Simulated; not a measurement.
# Timings for Sn12GeH20: PBE, PBE0 and more

Sn12GeH20 has 33 atoms, and is taken here with a charge of −1 and with spin multiplicity 2. A run at the PBE0-D4/def2-TZVP level (768 basis functions) finished in 24 s, on one NVIDIA H100 GPU and 2 threads of an AMD EPYC 7R13 (Zen 3). Every run below took under a minute.

Neighbour distances: Sn–Sn 2.81 to 2.82 Å, Sn–Ge 2.64 Å, Sn–H 1.74 Å, Ge–H 1.57 Å. Single points, run with an electronic-structure code. Settings: def2-TZVP (768 functions); unrestricted; no search from other starts; density fitting; core potential. Each one ran with one NVIDIA H100 GPU and 2 threads of an AMD EPYC 7R13 (Zen 3).
- PBE-D4 (started from an earlier run): 11 s; energy −4660.60613 hartree
- PBE0-D4: 24 s; energy −4660.78604 hartree
- r²SCANh-D4 (started from an earlier run): 20 s; energy −4661.76007 hartree

No ratio to PBE-D4 is drawn for PBE0-D4 or r²SCANh-D4, because of different settings or a start from an earlier run. The highest filled level lies above zero in at least one run, where the extra charge is then held only by the finite basis.

The PBE0-D4 run was launched with `dft run in.yaml --threads 2 --pin off --events-out ev --progress --plain --max-ram 32768MiB --backend cuda --devices 0, --max-vram 18GiB`.

Times are wall-clock times, each measured once on a shared host, where other jobs can slow it. Other jobs may have used the GPU too. The program was a development build of December 2026, and later builds may differ in speed. Results belong to these settings; their convergence is not shown here.
